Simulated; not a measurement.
# What PBE and PBE0 cost for B10Si

B10Si has 11 atoms, and is taken here with a charge of −1 and with spin multiplicity 2. A run at the PBE0-D4/def2-SVP level (158 basis functions) needed 20 s, on 4 threads of an Arm Neoverse V1. Every run below took under a minute.

Neighbour distances: B–Si 1.96 to 2.17 Å, B–B 1.54 to 1.96 Å. Single points, computed with an electronic-structure code. Settings: def2-SVP (158 functions); unrestricted; no search from other starts. Hardware for each run: 4 threads of an Arm Neoverse V1.

| Method | Energy (hartree) | Wall time | Notes |
| --- | --- | --- | --- |
| PBE-D4 | −537.08801 | 4.8 s | started from an earlier run |
| revPBE-D4 | −537.53871 | 4.9 s | started from an earlier run |
| PBE0-D4 | −537.13805 | 20 s |  |

No ratio to PBE-D4 is drawn for PBE0-D4, since the runs differ in settings. The highest filled level lies above zero in at least one run, where the extra charge is then held only by the finite basis.

The PBE0-D4 run was launched with `dft run in.yaml --threads 4 --pin off --events-out ev --progress --plain --max-ram 4787MiB`.

Times are wall-clock times, each measured once on a shared host, where other jobs can slow it. The times of the program are those of a development build of December 2026. The results hold for the settings shown, and need not be converged.
